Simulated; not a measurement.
How long does CCSD(T) take for CH10GeSSi2?

CH10GeSSi2 (SMILES [SiH3]C[SiH2][S][GeH3]) has 15 atoms, and is taken here as neutral and with spin multiplicity 1. A run at the CCSD(T)/def2-SVP level (150 basis functions) took 40 s, on 4 threads of an Arm Neoverse N1. Every run below took under a minute.

Neighbour distances include: Ge–S 2.25 Å, Si–S 2.17 Å, Si–C 1.89 to 1.90 Å, Ge–H 1.55 Å. Single points, computed with an electronic-structure code. Each run used 4 threads of an Arm Neoverse N1.

Method   Basis                       Energy (hartree)  Correlation energy (hartree)  Wall time  Notes
MP2      def2-TZVPP (345 functions)  −3095.42953       −0.87274                      17 s       25 frozen orbitals
CCSD(T)  def2-SVP (150 functions)    −3094.71499       −0.81121                      40 s       25 frozen orbitals

No ratio is drawn from the two times, since the runs differ in settings.

Another geometry was used too. Neighbour distances include: Ge–S 2.19 Å, Si–S 2.17 Å, Si–C 1.89 to 1.91 Å, Ge–H 1.50 to 1.51 Å. Single point, run with an electronic-structure code. Settings: def2-SVP (150 functions); no search from other starts. r²SCAN-D4 took 3.9 s on 4 threads of an Arm Neoverse N1. Result: energy −3097.63608 hartree.

The CCSD(T)/def2-SVP run was launched with:
    dft run input.yaml --threads 4 --pin off --max-ram 7830MiB --events-out events.jsonl --progress --plain --runs-dir runs

Times are wall-clock times, each measured once on a host shared with other jobs, which makes it rough. The program was a development build of December 2026, and later builds may differ in speed. Unless noted, its times include a search for a lower state from other starts. Results belong to these settings; their convergence is not shown here.
